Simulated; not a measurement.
# Ga27Sb27F at 3 levels of theory: results, times and hardware

The system is a supercell of composition Ga27Sb27F. A run at the HSE06 level (55 atoms, 1×1×1 shifted k mesh) took 2.3 min, on one NVIDIA H100 GPU and 2 threads of an AMD EPYC 7R13 (Zen 3). Every run below took under five minutes.

Cell: 55 atoms, edges of 13.009 Å, angles of 60°, 28.31 Å³ per atom. Single points with forces, computed with an electronic-structure code. Settings: spin-polarised; total moment held. Each one ran with one NVIDIA H100 GPU and 2 threads of an AMD EPYC 7R13 (Zen 3).

| Method | Basis | k mesh | Gap (eV) | Largest force (eV/Å) | Net moment (μB) | Wall time |
| --- | --- | --- | --- | --- | --- | --- |
| PBE | PAW (an earlier set), 420 eV | 2×2×2 shifted | none | 0.227 | 1.00 | 14 s |
| r²SCAN | PAW (an earlier set), 500 eV | 1×1×1 shifted | 0.07 | 0.051 | 1.00 | 15 s |
| HSE06 | PAW (an earlier set), 420 eV | 1×1×1 shifted | 0.21 | 0.067 | 1.00 | 2.3 min |

No ratio to PBE is drawn for r²SCAN or HSE06, since the runs differ in settings. At one k point in this cell, the results of HSE06 may be off.

Each time is the wall time of a single run on a shared host, where other jobs can slow it. Other jobs may have used the GPU too. The program was a development build of December 2026, and later builds may differ in speed. With spin, its times can include a search for a lower state. Gaps lie between the cell's highest filled and lowest empty level on the k mesh. Results belong to these settings; their convergence is not shown here.
